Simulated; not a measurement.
# ZnSiNHF at 2 levels of theory: results, times and hardware

ZnSiNHF (SMILES F[Si+]1[N][ZnH-]1) has 5 atoms, and is taken here as neutral and with spin multiplicity 2. A run at the r²SCAN-D4/def2-SVP level (82 basis functions) took 6.3 s, on 1 thread of an Arm Neoverse V1. Every run below took under a minute.

Neighbour distances include: Zn–Si 2.76 Å, Zn–N 1.84 Å, Si–F 1.63 Å, Si–N 1.62 Å. Single points, computed with an electronic-structure code. Settings: unrestricted. Hardware for each run: 1 thread of an Arm Neoverse V1.

| Method | Basis | Energy (hartree) | Wall time | Notes |
| --- | --- | --- | --- | --- |
| r²SCAN-D4 | def2-SVP (82 functions) | −2223.49618 | 6.3 s | no search from other starts |
| HF | STO-3G (38 functions) | −2195.29232 | 9.9 s |  |

No cost ratio is given, since the runs differ in settings. ⟨S²⟩ of the unrestricted determinant reaches 2.65, against 0.75 for a pure spin state.

The r²SCAN-D4/def2-SVP run was launched with `dft run input.yaml --threads 1 --pin off --max-ram 2610MiB --events-out events.jsonl --progress --plain --runs-dir runs`.

Each time is the wall time of a single run on a host shared with other jobs, which makes it rough. The program was a development build of December 2026, and later builds may differ in speed. Unless noted, its times include a search for a lower state from other starts. The results hold for the settings shown, and need not be converged.
